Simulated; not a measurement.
# How long does r²SCAN take for GaGeSiH4?

GaGeSiH4 (SMILES [SiH3][Ge][GaH]) has 7 atoms, and is taken here as neutral and with spin multiplicity 2. A run at the r²SCAN-D4/def2-SVP level (102 basis functions) took 3.9 s, on 2 threads of an Arm Neoverse V2.

Neighbour distances: Ga–Ge 2.44 Å, Ge–Si 2.41 Å, Ga–H 1.78 Å, Si–H 1.47 to 1.48 Å. Single points, run with an electronic-structure code. Settings: unrestricted. Each run used 2 threads of an Arm Neoverse V2.

| Method | Basis | Energy (hartree) | Wall time | Notes |
| --- | --- | --- | --- | --- |
| r²SCAN-D4 | def2-SVP (102 functions) | −4293.06869 | 3.9 s | no search from other starts |
| HF | STO-3G (49 functions) | −4240.59716 | 8.1 s |  |

No ratio is drawn from the two times, since the runs differ in settings. ⟨S²⟩ of the unrestricted determinant reaches 1.89, against 0.75 for a pure spin state.

The r²SCAN-D4/def2-SVP run was launched with `dft run input.yaml --threads 2 --pin off --max-ram 4350MiB --events-out events.jsonl --progress --plain --runs-dir runs`.

Each time is the wall time of a single run on a shared host, where other jobs can slow it. The times of the program are those of a development build of December 2026. Unless noted, its times include a search for a lower state from other starts. Results belong to these settings; their convergence is not shown here.
